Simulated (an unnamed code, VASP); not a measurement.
How long does HSE06 take for MnPd?

The system is a crystal of composition MnPd. A run at the HSE06 level (2 atoms, 6×6×6 k mesh) finished in 78 s in the unnamed code, on 1 thread of an Arm Neoverse V2.

Cell: 2 atoms, space group Pm-3m, edges of 3.110 Å, angles of 90°, 15.04 Å³ per atom. Single points with forces and stress, computed with the unnamed code. Settings: spin-polarised.

Method  Basis              k mesh  Gap (eV)  Pressure (GPa)  Net moment (μB)  Wall time  Hardware                                            Notes
PBE     all-electron LAPW  9×9×9   none      1.1             4.36             22 s       2 threads, Arm Neoverse V1                          also bands on a path
PBEsol  all-electron LAPW  9×9×9   none      −6.0            4.36             21 s       2 threads, Arm Neoverse V1                          also bands on a path
r²SCAN  PAW, 500 eV        9×9×9   none      0.6             4.64             7.2 s      2 threads, Arm Neoverse V2                          also bands on a path
HF      PAW, 420 eV        5×5×5   none      24.6            5.00             27 s       1 × NVIDIA H100 + 2 threads, AMD EPYC 7R13 (Zen 3)
HSE06   PAW, 420 eV        6×6×6   none      4.9             4.86             78 s       1 thread, Arm Neoverse V2                           also populations

No ratio to PBE is drawn for r²SCAN or HSE06, since the runs differ in hardware and settings.

The cell is the same as above. Single points with populations, run with VASP 6.6.1. Settings: spin-polarised.

Method  Basis                    k mesh  Gap (eV)  Pressure (GPa)  Net moment (μB)  Hardware                                                 Notes
PBE     PAW (Mn_pv, Pd), 520 eV  9×9×9   none      1.1             4.36             1 MPI rank, AMD EPYC 7R13 (Zen 3)                        also fields on a grid
HF      PAW (Mn_pv, Pd), 400 eV  5×5×5   none      23.7            5.00             1 MPI rank, Intel Xeon Platinum 8488C (Sapphire Rapids)
HSE06   PAW (Mn_pv, Pd), 400 eV  6×6×6   none      4.5             4.85             4 MPI ranks, AMD EPYC 7R13 (Zen 3)

The HSE06 (unnamed code) run was launched with:
    dft run input.yaml --threads 1 --pin off --max-ram 2560MiB --backend cpu --events-out ev --progress --plain --runs-dir out

Each time is the wall time of a single run on a shared host, where other jobs can slow it. Other jobs may have used the GPU too. The unnamed code was a development build of December 2026, and later builds may differ in speed. With spin, its times can include a search for a lower state. Some runs may not have reached the lowest state. Results belong to these settings; their convergence is not shown here.
